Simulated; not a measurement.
# The cost of calculations on In9As8H24

In9As8H24 has 41 atoms, and is taken here with a charge of −1 and with spin multiplicity 3, which need not be its ground state. A run at the PBE0-D4/def2-SVP level (610 basis functions) took 19 s, on one NVIDIA H100 GPU and 4 threads of an AMD EPYC 7R13 (Zen 3). Every run below took under a minute.

Neighbour distances: In–In 3.28 Å, In–As 2.60 to 2.80 Å, In–H 1.74 to 2.01 Å, As–H 1.53 to 1.55 Å. Single points, run with an electronic-structure code. Settings: def2-SVP (610 functions); unrestricted; no search from other starts; density fitting; core potential. Each run used one NVIDIA H100 GPU and 4 threads of an AMD EPYC 7R13 (Zen 3).

| Method | Energy (hartree) | Wall time | Notes |
| --- | --- | --- | --- |
| PBE-D4 | −19608.02611 | 16 s | started from an earlier run |
| PBE0-D4 | −19608.56867 | 19 s |  |

No ratio is drawn from the two times, since the runs differ in settings. The highest filled level lies above zero in at least one run, where the extra charge is then held only by the finite basis. A busy host probably lengthened the run of PBE-D4.

The PBE0-D4 run was launched with `dft run in.yaml --threads 4 --pin off --events-out ev --progress --plain --max-ram 46080MiB --backend cuda --devices 0, --max-vram 37GiB`.

Each time is the wall time of a single run on a shared host, where other jobs can slow it. Other jobs may have used the GPU too. The program was a development build of December 2026, and later builds may differ in speed. Results belong to these settings; their convergence is not shown here.
